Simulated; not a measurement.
# GeAsH3 at 11 levels of theory: results, times and hardware

GeAsH3 has 5 atoms, and is taken here with a charge of +1 and with spin multiplicity 4, which need not be its ground state. A run at the CCSDT(Q)/cc-pVTZ level (128 basis functions) finished in 29 s, on one NVIDIA H100 GPU and 2 threads of an AMD EPYC 7R13 (Zen 3).

Neighbour distances: Ge–As 2.42 Å, As–H 1.53 Å, Ge–H 1.55 Å. Single points, run with an electronic-structure code.

| Method | Basis | Energy (hartree) | Correlation energy (hartree) | Wall time | Hardware | Notes |
| --- | --- | --- | --- | --- | --- | --- |
| PBE | cc-pVTZ (128 functions) | −4313.68458 | – | 9.5 s | 1 × NVIDIA H100 + 2 threads, AMD EPYC 7R13 (Zen 3) | unrestricted |
| r²SCAN | cc-pVTZ (128 functions) | −4314.32321 | – | 12 s | 1 × NVIDIA H100 + 2 threads, AMD EPYC 7R13 (Zen 3) | unrestricted |
| HF | cc-pVTZ (128 functions) | −4311.04102 | – | 4.0 s | 1 thread, AMD EPYC 7R13 (Zen 3) | unrestricted |
| B3LYP | cc-pVTZ (128 functions) | −4314.43170 | – | 5.5 s | 1 × NVIDIA H100 + 2 threads, AMD EPYC 7R13 (Zen 3) | unrestricted |
| PBE0 | cc-pVTZ (128 functions) | −4313.80679 | – | 8.0 s | 1 × NVIDIA H100 + 2 threads, AMD EPYC 7R13 (Zen 3) | unrestricted |
| ωB97M-V | cc-pVTZ (128 functions) | −4314.08970 | – | 10 s | 1 × NVIDIA H100 + 2 threads, AMD EPYC 7R13 (Zen 3) | unrestricted |
| B2PLYP | cc-pVTZ (128 functions) | −4313.51096 | – | 7.0 s | 1 × NVIDIA H100 + 2 threads, AMD EPYC 7R13 (Zen 3) | 28 frozen orbitals; unrestricted |
| MP2 | cc-pVDZ (69 functions) | −4311.03819 | −0.15059 | 4.0 s | 1 thread, Arm Neoverse V2 | 28 frozen orbitals; restricted open-shell; no search from other starts; also forces |
| RPA@PBE | cc-pVTZ (128 functions) | −4311.39767 | −0.40724 | 15 s | 1 × NVIDIA H100 + 2 threads, AMD EPYC 7R13 (Zen 3) | 28 frozen orbitals; unrestricted |
| CCSD(T) | cc-pVTZ (128 functions) | −4311.27028 | −0.22925 | 8.5 s | 1 × NVIDIA H100 + 2 threads, AMD EPYC 7R13 (Zen 3) | 28 frozen orbitals; unrestricted |
| CCSDT(Q) | cc-pVTZ (128 functions) | −4311.27210 | −0.23107 | 29 s | 1 × NVIDIA H100 + 2 threads, AMD EPYC 7R13 (Zen 3) | 28 frozen orbitals; unrestricted |

No ratio to PBE/cc-pVTZ is drawn for the higher levels, because of different hardware or settings or searches for a lower state. CCSDT(Q)/cc-pVTZ lies 1.82 millihartree below CCSD(T)/cc-pVTZ.

The CCSDT(Q)/cc-pVTZ run was launched with `dft run in.yaml --threads 2 --pin off --events-out ev --progress --plain --max-ram 24576MiB --backend cuda --devices 0, --max-vram 18GiB`.

Times are wall-clock times, each measured once on a host shared with other jobs, which makes it rough. Other jobs may have used the GPU too. The times of the program are those of a development build of December 2026. Unless noted, its times include a search for a lower state from other starts. Results belong to these settings; their convergence is not shown here.
